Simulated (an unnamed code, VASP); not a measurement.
# Ti2AgSb3: results and run times by method

The system is a crystal of composition Ti2AgSb3. A relaxation of cell and atoms at the r²SCAN+rVV10 level (6 atoms, 12×12×2 k mesh) took 3.0 min in the unnamed code, on 2 threads of an Arm Neoverse V1.

Starting cell: 6 atoms, space group P-3m1, edges of 3.641, 3.641 and 11.337 Å, angles of 90°, 90° and 120°, 21.69 Å³ per atom. Relaxation of cell and atoms, computed with the unnamed code. Further output: fields on a grid. Settings: plane waves to 500 eV with PAW; a 12×12×2 k mesh; no spin polarisation. r²SCAN+rVV10 took 3.0 min on 2 threads of an Arm Neoverse V1. Result: relaxed volume 22.80 Å³/atom, no gap.

The cell is the same as at the start above. Single point with forces and stress, computed with VASP 6.6.1. Settings: plane waves to 500 eV with PAW (Ag, Sb, Ti_sv); a 6×6×2 k mesh; no spin polarisation; PBEsol. Result: no gap, pressure 0.0 GPa, largest force 0.012 eV/Å.

The r²SCAN+rVV10 run was launched with `dft run input.yaml --threads 2 --pin off --max-ram 2211MiB --backend cpu --events-out ev --progress --plain --runs-dir out`.

Times are wall-clock times, each measured once on a shared host, where other jobs can slow it. The unnamed code was a development build of December 2026, and later builds may differ in speed. The results hold for the settings shown, and need not be converged.
